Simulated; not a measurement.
# C4H4O3S: results and run times by method

C4H4O3S (SMILES Cc1oc(=O)sc1O) has 12 atoms, and is taken here as neutral and with spin multiplicity 1. A run at the CCSD(T)/def2-SVP level (136 basis functions) needed 25 s, on 4 threads of an Arm Neoverse V1. Every run below took under a minute.

Neighbour distances include: C–S 1.78 to 1.81 Å, C–O 1.19 to 1.38 Å, C–C 1.35 to 1.49 Å, O–H 0.97 Å. Single points, computed with an electronic-structure code. Each one ran with 4 threads of an Arm Neoverse V1.

| Method | Basis | Energy (hartree) | Correlation energy (hartree) | HOMO–LUMO gap (eV) | Dipole (D) | Wall time | Notes |
| --- | --- | --- | --- | --- | --- | --- | --- |
| PBE0 | def2-SVPD (208 functions) | −777.76110 | – | 5.94 | 4.35 | 5.4 s | also forces |
| MP2 | def2-TZVPP (315 functions) | −777.56687 | −1.50087 | – | – | 8.4 s | 12 frozen orbitals |
| CCSD(T) | def2-SVP (136 functions) | −776.75676 | −1.28143 | – | – | 25 s | 12 frozen orbitals |

No ratio to PBE0/def2-SVPD is drawn for MP2/def2-TZVPP or CCSD(T)/def2-SVP, since the runs differ in settings.

Another geometry was used too. Neighbour distances include: C–S 1.76 to 1.80 Å, C–O 1.19 to 1.38 Å, C–C 1.34 to 1.49 Å, O–H 0.96 Å. Single point, run with an electronic-structure code. Settings: def2-SVP (136 functions); no search from other starts. r²SCAN-D4 took 1.9 s on 4 threads of an Arm Neoverse V1. Result: energy −778.05787 hartree.

The CCSD(T)/def2-SVP run was launched with `dft run input.yaml --threads 4 --pin off --max-ram 7830MiB --events-out events.jsonl --progress --plain --runs-dir runs`.

Times are wall-clock times, each measured once on a shared host, where other jobs can slow it. The program was a development build of December 2026, and later builds may differ in speed. Unless noted, its times include a search for a lower state from other starts. Results belong to these settings; their convergence is not shown here.
